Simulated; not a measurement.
# What PBE and CCSDT(Q) cost for AlSiH4

AlSiH4 has 6 atoms, and is taken here with a charge of +1 and with spin multiplicity 1. A run at the CCSDT(Q)/cc-pVDZ level (56 basis functions) took 6.5 s, on 1 thread of an Intel Xeon Platinum 8581C (Emerald Rapids).

Neighbour distances: Al–Si 2.48 Å, Si–H 1.49 Å, Al–H 1.60 Å. Single points, run with an electronic-structure code. Each one ran with 1 thread of an Intel Xeon Platinum 8581C (Emerald Rapids).

| Method | Basis | Energy (hartree) | Correlation energy (hartree) | HOMO–LUMO gap (eV) | Wall time | Notes |
| --- | --- | --- | --- | --- | --- | --- |
| PBE | cc-pVDZ (56 functions) | −533.68275 | – | 2.44 | 0.57 s |  |
| r²SCAN | cc-pVDZ (56 functions) | −533.91724 | – | – | 1.1 s |  |
| HF | cc-pVDZ (56 functions) | −532.86377 | – | – | 0.51 s | unrestricted |
| B3LYP | cc-pVDZ (56 functions) | −534.02550 | – | – | 0.72 s |  |
| PBE0 | cc-pVDZ (56 functions) | −533.73873 | – | 4.24 | 0.72 s |  |
| ωB97M-V | cc-pVDZ (56 functions) | −533.92629 | – | 8.01 | 2.6 s |  |
| B2PLYP | cc-pVDZ (56 functions) | −533.72668 | – | – | 1.1 s | 10 frozen orbitals |
| MP2 | 6-31G* (46 functions) | −532.94891 | −0.11700 | – | 0.48 s | 10 frozen orbitals; also forces |
| RPA@PBE | cc-pVDZ (56 functions) | −533.17583 | −0.33472 | – | 1.1 s | 10 frozen orbitals |
| FIC-NEVPT4(SD)(8,8) | cc-pVDZ (56 functions) | −533.05182 | – | – | 9.5 s | frozen core |
| SC-NEVPT2(8,8) | cc-pVDZ (56 functions) | −533.01615 | – | – | 8.0 s | frozen core |
| CCSD(T) | cc-pVDZ (56 functions) | −533.05847 | −0.19470 | – | 0.57 s | 10 frozen orbitals |
| BCCD(T) | cc-pVDZ (56 functions) | −533.05848 | −0.19471 | – | 0.72 s | 10 frozen orbitals |
| CCSDT | cc-pVDZ (56 functions) | −533.05959 | −0.19582 | – | 22 s | 10 frozen orbitals; no search from other starts; also forces |
| CCSDT(Q) | cc-pVDZ (56 functions) | −533.05980 | −0.19603 | – | 6.5 s | 10 frozen orbitals |

With matching settings and hardware, RPA@PBE/cc-pVDZ took about as long as r²SCAN/cc-pVDZ, SC-NEVPT2(8,8)/cc-pVDZ about 7.2 times as long and CCSDT(Q)/cc-pVDZ about 5.9 times as long. No ratio to r²SCAN/cc-pVDZ is drawn for some of the others, because of different settings or a very short run. CCSDT(Q)/cc-pVDZ lies 1.33 millihartree below CCSD(T)/cc-pVDZ.

The CCSDT(Q)/cc-pVDZ run was launched with `dft run in.yaml --threads 1 --pin off --events-out ev --progress --plain --max-ram 2393MiB`.

Each time is the wall time of a single run on a host shared with other jobs, which makes it rough. The times of the program are those of a development build of December 2026. Unless noted, its times include a search for a lower state from other starts. The results hold for the settings shown, and need not be converged.
